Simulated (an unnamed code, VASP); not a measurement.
In7GaAs8: results and run times by method

The system is a periodic cell of composition In7GaAs8. A run at the HSE06+SOC level (64 atoms, 1×1×1 k mesh) took 4.6 min in the unnamed code, on one NVIDIA GB300 GPU and 8 threads of an Arm Neoverse V2.

Cell: 64 atoms, space group Cm, edges of 12.066 Å, angles of 90°, 27.45 Å³ per atom. Single point with forces, populations and analysis of states, run with the unnamed code. Settings: plane waves to 420 eV with PAW; a 1×1×1 k mesh; noncollinear spin. HSE06+SOC took 4.6 min on one NVIDIA GB300 GPU and 8 threads of an Arm Neoverse V2. Result: gap 0.40 eV, largest force 0.088 eV/Å.

The cell is the same as above. Single point with forces and stress, run with VASP 6.6.1. Settings: plane waves to 500 eV with PAW (As, Ga_d, In_d); a 1×1×1 shifted k mesh; no spin polarisation; symmetry off. PBEsol result: gap 1.08 eV, pressure 0.1 GPa, largest force 0.016 eV/Å.

Times are wall-clock times, each measured once on a host shared with other jobs, which makes it rough. Other jobs may have used the GPU too. The times of the unnamed code are those of a development build of December 2026. With spin, its times can include a search for a lower state. Gaps are read on the k mesh, which can miss the band edges. The results hold for the settings shown, and need not be converged.
